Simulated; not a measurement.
# How long does r²SCAN take for C4H7BSSi?

C4H7BSSi (SMILES [SiH3]B1C=CC=C1S) has 14 atoms, and is taken here as neutral and with spin multiplicity 1. A run at the r²SCAN-D4/def2-SVP level (141 basis functions) took 7.5 s, on 2 threads of an AMD EPYC (Zen 3). Every run below took under ten seconds.

Neighbour distances include: C–S 1.75 Å, B–Si 1.96 Å, C–C 1.34 to 1.47 Å, B–C 1.55 to 1.60 Å. Single points, computed with an electronic-structure code. Each one ran with 2 threads of an AMD EPYC (Zen 3).

| Method | Basis | Energy (hartree) | HOMO–LUMO gap (eV) | Wall time | Notes |
| --- | --- | --- | --- | --- | --- |
| r²SCAN-D4 | def2-SVP (141 functions) | −868.58630 | 1.08 | 7.5 s | no search from other starts |
| HF | STO-3G (50 functions) | −856.77440 | – | 0.96 s |  |

No cost ratio is given, since the runs differ in settings.

The r²SCAN-D4/def2-SVP run was launched with `dft run input.yaml --threads 2 --pin off --max-ram 5220MiB --events-out events.jsonl --progress --plain --runs-dir runs`.

Each time is the wall time of a single run on a host shared with other jobs, which makes it rough. The program was a development build of December 2026, and later builds may differ in speed. Unless noted, its times include a search for a lower state from other starts. The results hold for the settings shown, and need not be converged.
